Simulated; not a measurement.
# What HF and r²SCAN cost for CH5F2Si2

CH5F2Si2 (SMILES F[Si+](F)C[SiH3]) has 10 atoms, and is taken here with a charge of +1 and with spin multiplicity 1. A run at the r²SCAN-D4/def2-SVP level (103 basis functions) needed 1.6 s, on 2 threads of an Intel Xeon Platinum 8375C (Ice Lake). Every run below took under ten seconds.

Neighbour distances: Si–F 1.56 Å, Si–C 1.82 to 2.06 Å, Si–H 1.46 Å, C–H 1.09 Å. Single points, run with an electronic-structure code. Each run used 2 threads of an Intel Xeon Platinum 8375C (Ice Lake).

| Method | Basis | Energy (hartree) | HOMO–LUMO gap (eV) | Wall time | Notes |
| --- | --- | --- | --- | --- | --- |
| r²SCAN-D4 | def2-SVP (103 functions) | −819.04655 | 5.54 | 1.6 s | no search from other starts |
| HF | STO-3G (38 functions) | −807.45158 | – | 0.18 s |  |

No cost ratio is given, since the runs differ in settings.

The r²SCAN-D4/def2-SVP run was launched with `dft run input.yaml --threads 2 --pin off --max-ram 4350MiB --events-out events.jsonl --progress --plain --runs-dir runs`.

Times are wall-clock times, each measured once on a host shared with other jobs, which makes it rough. The program was a development build of December 2026, and later builds may differ in speed. Unless noted, its times include a search for a lower state from other starts. Results belong to these settings; their convergence is not shown here.
